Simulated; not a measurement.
# Timings for RbYTe2: PBEsol and r²SCAN

The system is a crystal of composition RbYTe2. A relaxation of cell and atoms at the r²SCAN+rVV10 level (8 atoms, 6×6×6 k mesh) finished in 2.4 min, on 4 threads of an Arm Neoverse V1. Every run below took under five minutes.

Starting cell: 8 atoms, space group I4_1/amd, edges of 8.094 Å, angles of 132.4°, 132.4° and 69.6°, 35.46 Å³ per atom. Relaxation of cell and atoms, run with an electronic-structure code. Further output: fields on a grid. Settings: plane waves to 500 eV with PAW; a 6×6×6 k mesh; no spin polarisation. r²SCAN+rVV10 took 2.4 min on 4 threads of an Arm Neoverse V1. Result: relaxed volume 36.32 Å³/atom, gap 1.49 eV.

Starting cell: 8 atoms, space group I4_1/amd, edges of 8.290 Å, angles of 132.8°, 132.8° and 68.9°, 37.59 Å³ per atom. Relaxation of cell and atoms, run with an electronic-structure code. Further output: fields on a grid. Settings: plane waves to 420 eV with PAW; a 4×4×4 k mesh; no spin polarisation. PBEsol took 24 s on 4 threads of an Arm Neoverse V1. Result: relaxed volume 35.46 Å³/atom, gap 1.08 eV.

The r²SCAN+rVV10 run was launched with `dft run input.yaml --threads 4 --pin off --max-ram 4608MiB --backend cpu --events-out ev --progress --plain --runs-dir out`.

Each time is the wall time of a single run on a shared host, where other jobs can slow it. The program was a development build of December 2026, and later builds may differ in speed. Gaps are read on the k mesh, which can miss the band edges. Results belong to these settings; their convergence is not shown here.
